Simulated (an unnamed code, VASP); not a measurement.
# Zn2Al30As32 at 3 levels of theory: results, times and hardware

The system is a supercell of composition Zn2Al30As32. A run at the HSE06 level (64 atoms, 1×1×1 shifted k mesh) took 79 s in the unnamed code, on one NVIDIA H100 GPU and 4 threads of an AMD EPYC 7R13 (Zen 3).

Cell: 64 atoms, edges of 11.348 Å, angles of 90°, 22.83 Å³ per atom. Single points with forces, populations, fields on a grid and analysis of states, computed with the unnamed code. Settings: a 1×1×1 shifted k mesh; no spin polarisation; symmetry off. Each run used one NVIDIA H100 GPU and 4 threads of an AMD EPYC 7R13 (Zen 3).

| Method | Basis | Gap (eV) | Largest force (eV/Å) | Wall time |
| --- | --- | --- | --- | --- |
| r²SCAN | PAW, 500 eV | none | 0.131 | 17 s |
| HSE06 | PAW, 420 eV | – | 0.225 | 79 s |

No cost ratio is given, since the runs differ in settings. At one k point in this cell, the results of HSE06 may be off.

Cell: 64 atoms, edges of 11.348 Å, angles of 90°, 22.83 Å³ per atom. Its atoms' positions may differ from those above. Single point with forces and stress, run with VASP 6.6.1. Settings: plane waves to 400 eV with PAW (Al, As, Zn); a 1×1×1 shifted k mesh; no spin polarisation; symmetry off. PBEsol result: no gap, pressure 0.2 GPa, largest force 0.204 eV/Å.

The HSE06 run was launched with `dft run in.yaml --threads 4 --pin off --max-ram 61750MiB --runs-dir r --events-out ev --progress --plain --backend cuda --devices 0, --max-vram 37GiB`.

Each time is the wall time of a single run on a shared host, where other jobs can slow it. Other jobs may have used the GPU too. The times of the unnamed code are those of a development build of December 2026. The 1×1×1 mesh is coarse, and a denser one would cost more. The results hold for the settings shown, and need not be converged.
